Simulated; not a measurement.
# Timings for ZnSi2H6: PBE, PBE0 and more

ZnSi2H6 has 9 atoms, and is taken here as neutral and with spin multiplicity 3, which need not be its ground state. A run at the PBE0-D4/def2-TZVP level (158 basis functions) needed 11 s, on 4 threads of an Arm Neoverse V2.

Neighbour distances: Zn–Si 2.39 Å, Si–H 1.51 Å. Single points, computed with an electronic-structure code. Settings: def2-TZVP (158 functions); unrestricted; no search from other starts. Each run used 4 threads of an Arm Neoverse V2.

| Method | Energy (hartree) | Wall time | Notes |
| --- | --- | --- | --- |
| PBE-D4 | −2361.28581 | 4.3 s | started from an earlier run |
| r²SCAN-D4 | −2361.78781 | 18 s | started from an earlier run |
| PBE0-D4 | −2361.35926 | 11 s |  |

No ratio to PBE-D4 is drawn for r²SCAN-D4 or PBE0-D4, because of different settings or a start from an earlier run.

The PBE0-D4 run was launched with `dft run in.yaml --threads 4 --pin off --events-out ev --progress --plain --max-ram 3916MiB`.

Each time is the wall time of a single run on a shared host, where other jobs can slow it. The program was a development build of December 2026, and later builds may differ in speed. The results hold for the settings shown, and need not be converged.
